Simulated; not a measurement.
# AlPH3F3 at 3 levels of theory: results, times and hardware

AlPH3F3 has 8 atoms, and is taken here as neutral and with spin multiplicity 3, which need not be its ground state. A run at the PBE0-D4/def2-TZVP level (185 basis functions) took 26 s, on 4 threads of an Intel Xeon at 2.5 GHz.

Neighbour distances: Al–P 2.51 Å, P–F 1.58 Å, Al–H 1.60 Å. Single points, computed with an electronic-structure code. Settings: def2-TZVP (185 functions); unrestricted; no search from other starts. Hardware for each run: 4 threads of an Intel Xeon at 2.5 GHz.

| Method | Energy (hartree) | Wall time | Notes |
| --- | --- | --- | --- |
| PBE-D4 | −884.57257 | 12 s | started from an earlier run |
| r²SCAN-D4 | −884.97207 | 20 s | started from an earlier run |
| PBE0-D4 | −884.60721 | 26 s |  |

No ratio to PBE-D4 is drawn for r²SCAN-D4 or PBE0-D4, because of different settings or a start from an earlier run.

The PBE0-D4 run was launched with `dft run in.yaml --threads 4 --pin off --events-out ev --progress --plain --max-ram 3916MiB`.

Each time is the wall time of a single run on a host shared with other jobs, which makes it rough. The times of the program are those of a development build of December 2026. Results belong to these settings; their convergence is not shown here.
